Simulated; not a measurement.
SnSiH5OCl: results and run times by method

SnSiH5OCl (SMILES [SiH3][O][SnH2][Cl]) has 9 atoms, and is taken here as neutral and with spin multiplicity 1. A run at the CCSD(T)/def2-TZVPP level (235 basis functions) took 61 s, on 4 threads of an Intel Xeon Platinum 8581C (Emerald Rapids). Every run below took under five minutes.

Neighbour distances include: Sn–Cl 2.32 Å, Sn–O 1.94 Å, Si–O 1.64 Å, Sn–H 1.69 to 1.70 Å. Single points, computed with an electronic-structure code. Settings: core potential. Each run used 4 threads of an Intel Xeon Platinum 8581C (Emerald Rapids).

Method     Basis                       Energy (hartree)  Correlation energy (hartree)  HOMO–LUMO gap (eV)  Dipole (D)  Wall time  Notes
BLYP-D4    def2-TZVPP (235 functions)  −1042.30037       –                             5.03                –           1.1 s
revPBE-D4  def2-TZVPP (235 functions)  −1042.25301       –                             5.13                –           1.1 s
B97M-V     def2-TZVPP (235 functions)  −1042.15837       –                             5.79                –           3.8 s
r²SCAN-D4  def2-TZVPP (235 functions)  −1042.35476       –                             5.73                2.36        2.4 s      also forces
BHLYP-D4   def2-TZVPP (235 functions)  −1042.27429       –                             9.75                –           1.9 s
HSE06-D4   def2-TZVPP (235 functions)  −1041.99786       –                             6.68                –           1.9 s
PBE0-D4    def2-TZVPP (235 functions)  −1042.01812       –                             7.46                –           1.9 s
PBE-QIDH   def2-TZVPP (235 functions)  −1041.64288       –                             –                   –           3.1 s      15 frozen orbitals
MP2        def2-QZVPP (429 functions)  −1040.88419       −1.13853                      –                   –           10 s       15 frozen orbitals
RPA@PBE    def2-TZVPP (235 functions)  −1041.05217       −1.40413                      –                   –           3.0 s      15 frozen orbitals
CCSD(T)    def2-TZVPP (235 functions)  −1040.66273       −0.94615                      –                   –           61 s       15 frozen orbitals

With matching settings and hardware, PBE-QIDH/def2-TZVPP took about 2.8 times as long as BLYP-D4/def2-TZVPP, RPA@PBE/def2-TZVPP about 2.7 times and CCSD(T)/def2-TZVPP about 55 times. No ratio to BLYP-D4/def2-TZVPP is drawn for r²SCAN-D4/def2-TZVPP or MP2/def2-QZVPP, since the runs differ in settings.

The CCSD(T)/def2-TZVPP run was launched with:
    dft run in.yaml --threads 4 --pin off --events-out ev --progress --plain --max-ram 10444MiB

Times are wall-clock times, each measured once on a host shared with other jobs, which makes it rough. The times of the program are those of a development build of December 2026. Unless noted, its times include a search for a lower state from other starts. Results belong to these settings; their convergence is not shown here.
